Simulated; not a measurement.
# What PBE and B2PLYP cost for C12H14Mo

C12H14Mo has 27 atoms, and is taken here with a charge of +1 and with spin multiplicity 2. A run at the B2PLYP/def2-TZVP level (496 basis functions) finished in 4.6 s, on one NVIDIA H100 GPU and 2 threads of an AMD EPYC 7R13 (Zen 3), building on an earlier run.

Neighbour distances: Mo–C 2.25 to 2.34 Å, C–C 1.43 to 1.45 Å, C–H 1.09 to 1.10 Å. Single points, run with an electronic-structure code. Settings: def2-TZVP (496 functions); unrestricted; no search from other starts; density fitting; core potential. Each one ran with one NVIDIA H100 GPU and 2 threads of an AMD EPYC 7R13 (Zen 3).

| Method | Energy (hartree) | Wall time | Notes |
| --- | --- | --- | --- |
| PBE-D4 | −533.32773 | 5.5 s | started from an earlier run |
| r²SCAN-D4 | −533.65544 | 5.0 s | started from an earlier run |
| PBE0-D4 | −533.33583 | 4.2 s |  |
| ωB97M-V | −533.58421 | 9.5 s | started from an earlier run |
| B2PLYP | −533.33192 | 4.6 s | 12 frozen orbitals; started from an earlier run |

No ratio to PBE-D4 is drawn for the higher levels, because of different settings or a start from an earlier run.

The B2PLYP run was launched with `dft run in.yaml --threads 2 --pin off --events-out ev --progress --plain --max-ram 22528MiB --backend cuda --devices 0, --max-vram 18GiB`.

Each time is the wall time of a single run on a shared host, where other jobs can slow it. Other jobs may have used the GPU too. The times of the program are those of a development build of December 2026. Results belong to these settings; their convergence is not shown here.
